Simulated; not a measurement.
# BeTi2Mn: results and run times by method

The system is a crystal of composition BeTi2Mn. A relaxation of cell and atoms at the r²SCAN level (4 atoms, 14×14×14 k mesh) finished in 58 s, on 1 thread of an Arm Neoverse V1. Every run below took under a minute.

Starting cell: 4 atoms, space group Fm-3m, edges of 4.183 Å, angles of 60°, 12.94 Å³ per atom. Relaxations of cell and atoms, computed with an electronic-structure code. Settings: a 14×14×14 k mesh; no spin polarisation. Each one ran with 1 thread of an Arm Neoverse V1.
- PBE (plane waves to 420 eV with PAW): 33 s; relaxed volume 13.05 Å³/atom, no gap
- r²SCAN (plane waves to 500 eV with PAW): 58 s; relaxed volume 12.92 Å³/atom, no gap

No cost ratio is given, since the runs differ in settings.

The r²SCAN run was launched with `dft run input.yaml --threads 1 --pin off --max-ram 2560MiB --backend cpu --events-out ev --progress --plain --runs-dir out`.

Times are wall-clock times, each measured once on a host shared with other jobs, which makes it rough. The program was a development build of December 2026, and later builds may differ in speed. Results belong to these settings; their convergence is not shown here.
